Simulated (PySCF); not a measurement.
# What PBE and B3LYP cost for C2H8BF2N

C2H8BF2N (SMILES [BH3-][NH2+]CC(F)F) has 14 atoms, and is taken here as neutral and with spin multiplicity 1. An NMR calculation at the B3LYP/pcSseg-1 level (142 basis functions) needed 10 s in PySCF, on 1 thread of an Arm Neoverse V2. Every run below took under a minute.

Neighbour distances include: C–F 1.35 Å, C–N 1.46 Å, B–N 1.63 Å, C–C 1.51 Å. NMR calculations, run with PySCF 2.14.0 (with in-house routines). Settings: pcSseg-1 (142 functions); density fitting. Hardware for each run: 1 thread of an Arm Neoverse V2.
- LDA: 12 s; mean C shielding 89.9 ppm, mean H shielding 27.69 ppm, HOMO–LUMO gap 6.00 eV
- PBE: 15 s; mean C shielding 92.3 ppm, mean H shielding 28.14 ppm, HOMO–LUMO gap 6.17 eV
- B3LYP: 10 s; mean C shielding 93.2 ppm, mean H shielding 28.40 ppm, HOMO–LUMO gap 7.96 eV
- CAM-B3LYP: 14 s; mean C shielding 96.7 ppm, mean H shielding 28.37 ppm, HOMO–LUMO gap 10.86 eV
- PBE0: 10 s; mean C shielding 100.2 ppm, mean H shielding 28.29 ppm, HOMO–LUMO gap 8.50 eV

With matching settings and hardware, PBE0 took about 0.70 times as long as PBE. A ratio under one can come from fewer iterations or a quieter host.

Each time is the wall time of a single run on a shared host, where other jobs can slow it. Results belong to these settings; their convergence is not shown here.
